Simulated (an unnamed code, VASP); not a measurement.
# The cost of calculations on Cd2O3

The system is a crystal of composition Cd2O3. A relaxation of cell and atoms at the r²SCAN level (5 atoms, 6×6×4 k mesh) finished in 41 min in VASP, with 1 MPI rank on an Intel Xeon 6975P-C (Granite Rapids).

Starting cell: 5 atoms, space group P-3m1, edges of 3.710, 3.710 and 5.772 Å, angles of 90°, 90° and 120°, 13.76 Å³ per atom. Relaxation of cell and atoms, computed with VASP 6.6.1. Settings: plane waves to 660 eV with PAW (Cd_sv_GW, O); a 6×6×4 k mesh; no spin polarisation. r²SCAN took 41 min with 1 MPI rank on an Intel Xeon 6975P-C (Granite Rapids). Result: relaxed volume 12.68 Å³/atom, no gap.

The time of r²SCAN includes a first relaxation with PBE, which took 16 min.

Starting cell: 5 atoms, space group P-3m1, edges of 3.707, 3.707 and 5.801 Å, angles of 90°, 90° and 120°, 13.80 Å³ per atom. Relaxation of cell and atoms, computed with the unnamed code. Further output: populations. Settings: plane waves to 420 eV with PAW; a 6×6×4 k mesh; spin-polarised; PBE. Result: relaxed volume 13.54 Å³/atom, no gap, net moment 2.00 μB.

Each step of the r²SCAN run was launched with `mpirun -np 1 vasp_std > vasp.out`.

Each time is the wall time of a single run on a shared host, where other jobs can slow it. The results hold for the settings shown, and need not be converged.
